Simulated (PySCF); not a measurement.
# C4H2ClF at 2 levels of theory: results, times and hardware

C4H2ClF (SMILES C#CC=C(F)Cl) has 8 atoms, and is taken here as neutral and with spin multiplicity 1. An NMR calculation at the PBE0/pcSseg-1 level (119 basis functions) took 18 s in PySCF, on 1 thread of an Intel Xeon at 2.5 GHz.

Neighbour distances: C–Cl 1.71 Å, C–F 1.31 Å, C–C 1.21 to 1.42 Å, C–H 1.07 to 1.09 Å. NMR calculations, run with PySCF 2.14.0 (with in-house routines). Settings: pcSseg-1 (119 functions); density fitting. Each run used 1 thread of an Intel Xeon at 2.5 GHz.
- PBE0 (continuum solvent, dichloromethane): 18 s; mean C shielding 75.2 ppm, mean H shielding 26.70 ppm, HOMO–LUMO gap 5.97 eV
- ωB97X-D (continuum solvent, chloroform): 22 s; mean C shielding 75.2 ppm, mean H shielding 26.89 ppm, HOMO–LUMO gap 9.48 eV

No ratio is drawn from the two times, since the runs differ in settings.

Each time is the wall time of a single run on a host shared with other jobs, which makes it rough. The results hold for the settings shown, and need not be converged.
